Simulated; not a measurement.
# The cost of calculations on BiSe

The system is a crystal of composition BiSe. A run at the HSE06 level (4 atoms, 6×6×4 k mesh) needed 84 s, on 2 threads of an Arm Neoverse V2. Every run below took under five minutes.

Cell: 4 atoms, space group P6_3/mmc, edges of 4.439, 4.439 and 7.073 Å, angles of 90°, 90° and 120°, 30.18 Å³ per atom. Single points with forces, stress, populations and fields on a grid, computed with an electronic-structure code. Settings: no spin polarisation. Each run used 2 threads of an Arm Neoverse V2.

| Method | Basis | k mesh | Gap (eV) | Pressure (GPa) | Wall time | Notes |
| --- | --- | --- | --- | --- | --- | --- |
| PBE | PAW, 420 eV | 10×10×6 | none | 0.0 | 40 s | also bands on a path, DOS and Bader charges |
| r²SCAN | PAW, 500 eV | 10×10×6 | none | −0.9 | 17 s |  |
| HSE06 | PAW, 420 eV | 6×6×4 | none | −1.6 | 84 s |  |

No ratio to PBE is drawn for r²SCAN or HSE06, since the runs differ in settings.

The HSE06 run was launched with `dft run input.yaml --threads 2 --pin off --max-ram 2662MiB --backend cpu --events-out ev --progress --plain --runs-dir out`.

Each time is the wall time of a single run on a host shared with other jobs, which makes it rough. The program was a development build of December 2026, and later builds may differ in speed. Results belong to these settings; their convergence is not shown here.
